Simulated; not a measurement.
# How long does r²SCAN take for Sn2As4Te?

The system is a crystal of composition Sn2As4Te. A run at the r²SCAN level (7 atoms, 8×8×8 k mesh) finished in 1.8 min, on 1 thread of an Intel Xeon Platinum 8488C (Sapphire Rapids). Every run below took under ten minutes.

Cell: 7 atoms, space group I-42m, edges of 7.156 Å, angles of 132.6°, 132.6° and 69.3°, 27.83 Å³ per atom. Single points with forces and stress, computed with an electronic-structure code. Settings: an 8×8×8 k mesh; no spin polarisation. Each one ran with 1 thread of an Intel Xeon Platinum 8488C (Sapphire Rapids).
- PBE (plane waves to 420 eV with PAW; also bands on a path, DOS, Bader charges and populations): 4.9 min; no gap, pressure 0.0 GPa, largest force 0.005 eV/Å
- r²SCAN (plane waves to 500 eV with PAW): 1.8 min; no gap, pressure −1.4 GPa, largest force 0.248 eV/Å

No cost ratio is given, since the runs differ in settings.

The r²SCAN run was launched with `dft run input.yaml --threads 1 --pin off --max-ram 2560MiB --backend cpu --events-out ev --progress --plain --runs-dir out`.

Times are wall-clock times, each measured once on a host shared with other jobs, which makes it rough. The times of the program are those of a development build of December 2026. The results hold for the settings shown, and need not be converged.
